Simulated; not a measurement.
# How long does HSE06 take for Zn15AlO16?

The system is a supercell of composition Zn15AlO16 with a charge of +1 per cell. A run at the HSE06 level (32 atoms, 1×1×1 shifted k mesh) took 40 s, on 8 threads of an Arm Neoverse V1, building on an earlier run. Every run below took under a minute.

Cell: 32 atoms, edges of 6.560, 6.560 and 10.588 Å, angles of 90°, 90° and 120°, 12.33 Å³ per atom. Single points with forces, computed with an electronic-structure code. Settings: a 1×1×1 shifted k mesh; no spin polarisation. Each run used 8 threads of an Arm Neoverse V1.
- PBE (plane waves to 550 eV with PAW (an earlier set)): 5.5 s; gap 3.27 eV, largest force 0.026 eV/Å
- r²SCAN (plane waves to 500 eV with PAW (an earlier set)): 6.8 s; gap 3.70 eV, largest force 0.073 eV/Å
- HSE06 (plane waves to 420 eV with PAW (an earlier set); started from an earlier run; also populations and analysis of states): 40 s; gap 5.10 eV, largest force 0.139 eV/Å

No ratio to PBE is drawn for r²SCAN or HSE06, since the runs differ in settings. At one k point in this cell, the results of HSE06 may be off.

The HSE06 run was launched with `dft run input.yaml --threads 8 --pin off --max-ram 19783MiB --backend cpu --events-out ev --progress --plain --runs-dir out`.

Times are wall-clock times, each measured once on a host shared with other jobs, which makes it rough. The times of the program are those of a development build of December 2026. Gaps lie between the cell's highest filled and lowest empty level on the k mesh. The 1×1×1 mesh is coarse, and a denser one would cost more. The results hold for the settings shown, and need not be converged.
